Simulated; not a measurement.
# PI3 at 4 levels of theory: results, times and hardware

PI3 has 4 atoms, and is taken here as neutral and with spin multiplicity 1. A run at the CCSD(T)/def2-SVP level (96 basis functions) finished in 65 s, on 1 thread of an Arm Neoverse V1. Every run below took under five minutes.

Neighbour distances: I–I 3.02 Å, P–I 2.39 to 2.46 Å. Single points, computed with an electronic-structure code. Settings: core potential. Each run used 1 thread of an Arm Neoverse V1.

| Method | Basis | Energy (hartree) | Correlation energy (hartree) | HOMO–LUMO gap (eV) | Dipole (D) | Wall time | Notes |
| --- | --- | --- | --- | --- | --- | --- | --- |
| PBE0 | def2-TZVPD (220 functions) | −1234.40913 | – | 2.25 | 3.11 | 24 s | also forces |
| MP2 | def2-TZVPP (192 functions) | −1232.35854 | −1.66354 | – | – | 38 s | 17 frozen orbitals |
| CCSD(T) | def2-SVP (96 functions) | −1231.08576 | −0.54713 | – | – | 65 s | 17 frozen orbitals |

No ratio to PBE0/def2-TZVPD is drawn for MP2/def2-TZVPP or CCSD(T)/def2-SVP, since the runs differ in settings.

Another geometry was used too. Neighbour distances: I–I 2.97 Å, P–I 2.38 to 2.43 Å. Single point, run with an electronic-structure code. Settings: def2-SVP (96 functions); no search from other starts; core potential. r²SCAN-D4 took 3.6 s on 1 thread of an Arm Neoverse V1. Result: energy −1234.67633 hartree.

The CCSD(T)/def2-SVP run was launched with `dft run input.yaml --threads 1 --pin off --max-ram 2610MiB --events-out events.jsonl --progress --plain --runs-dir runs`.

Each time is the wall time of a single run on a shared host, where other jobs can slow it. The program was a development build of December 2026, and later builds may differ in speed. Unless noted, its times include a search for a lower state from other starts. Results belong to these settings; their convergence is not shown here.
